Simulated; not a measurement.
# How long does r²SCAN take for C4H3BrN2?

C4H3BrN2 (SMILES Brc1cccnn1) has 10 atoms, and is taken here as neutral and with spin multiplicity 1. A run at the r²SCAN-D4/def2-SVP level (131 basis functions) needed 1.8 s, on 4 threads of an Arm Neoverse V1. Every run below took under ten seconds.

Neighbour distances include: C–Br 1.89 Å, N–N 1.30 Å, C–N 1.31 to 1.32 Å, C–C 1.38 to 1.40 Å. Single points, run with an electronic-structure code. Each one ran with 4 threads of an Arm Neoverse V1.

| Method | Basis | Energy (hartree) | Wall time | Notes |
| --- | --- | --- | --- | --- |
| r²SCAN-D4 | def2-SVP (131 functions) | −2837.17789 | 1.8 s | no search from other starts |
| HF | STO-3G (51 functions) | −2803.44848 | 0.20 s |  |

No cost ratio is given, since the runs differ in settings.

The r²SCAN-D4/def2-SVP run was launched with `dft run input.yaml --threads 4 --pin off --max-ram 7830MiB --events-out events.jsonl --progress --plain --runs-dir runs`.

Each time is the wall time of a single run on a shared host, where other jobs can slow it. The times of the program are those of a development build of December 2026. Unless noted, its times include a search for a lower state from other starts. The results hold for the settings shown, and need not be converged.
